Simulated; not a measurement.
How long does B2PLYP take for C4H6Br2CuN2?

C4H6Br2CuN2 has 15 atoms, and is taken here with a charge of −1 and with spin multiplicity 1. A run at the B2PLYP/def2-TZVP level (363 basis functions) took 24 s, on 4 threads of an Arm Neoverse V2, building on an earlier run. Every run below took under a minute.

Neighbour distances include: Cu–Br 2.35 Å, Cu–N 2.03 to 2.04 Å, C–N 1.17 Å, C–C 1.45 Å. Single points, run with an electronic-structure code. Settings: def2-TZVP (363 functions); no search from other starts. Hardware for each run: 4 threads of an Arm Neoverse V2.

Method   Energy (hartree)  HOMO–LUMO gap (eV)  Wall time  Notes
PBE-D4   −7053.29720       1.92                6.5 s      started from an earlier run
PBE0-D4  −7053.47273       3.78                17 s
B2PLYP   −7053.33773       –                   24 s       33 frozen orbitals; started from an earlier run

No ratio to PBE-D4 is drawn for PBE0-D4 or B2PLYP, because of different settings or a start from an earlier run. The highest filled level lies above zero in at least one run, where the extra charge is then held only by the finite basis.

The B2PLYP run was launched with:
    dft run in.yaml --threads 4 --pin off --events-out ev --progress --plain --max-ram 6963MiB

Times are wall-clock times, each measured once on a shared host, where other jobs can slow it. The program was a development build of December 2026, and later builds may differ in speed. The results hold for the settings shown, and need not be converged.
